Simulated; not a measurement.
# Timings for C4H7ClO: r²SCAN, CCSD(T) and more

C4H7ClO (SMILES CC(C=O)CCl) has 13 atoms, and is taken here as neutral and with spin multiplicity 1. A run at the CCSD(T)/def2-SVP level (123 basis functions) needed 23 s, on 2 threads of an Intel Xeon at 2.7 GHz. Every run below took under a minute.

Neighbour distances: C–Cl 1.81 Å, C–O 1.21 Å, C–C 1.52 to 1.53 Å, C–H 1.10 to 1.12 Å. Single points, run with an electronic-structure code. Hardware for each run: 2 threads of an Intel Xeon at 2.7 GHz.

| Method | Basis | Energy (hartree) | Correlation energy (hartree) | Wall time | Notes |
| --- | --- | --- | --- | --- | --- |
| MP2 | def2-TZVPP (295 functions) | −691.09963 | −1.09512 | 11 s | 10 frozen orbitals |
| CCSD(T) | def2-SVP (123 functions) | −690.54172 | −0.95835 | 23 s | 10 frozen orbitals |

No ratio is drawn from the two times, since the runs differ in settings.

Another geometry was used too. Neighbour distances: C–Cl 1.78 Å, C–O 1.20 Å, C–C 1.51 to 1.53 Å, C–H 1.09 to 1.11 Å. Single point, run with an electronic-structure code. Settings: def2-SVP (123 functions); no search from other starts. r²SCAN-D4 took 2.9 s on 2 threads of an Intel Xeon at 2.7 GHz. Result: energy −691.57094 hartree.

The CCSD(T)/def2-SVP run was launched with `dft run input.yaml --threads 2 --pin off --max-ram 4350MiB --events-out events.jsonl --progress --plain --runs-dir runs`.

Times are wall-clock times, each measured once on a host shared with other jobs, which makes it rough. The times of the program are those of a development build of December 2026. Unless noted, its times include a search for a lower state from other starts. The results hold for the settings shown, and need not be converged.
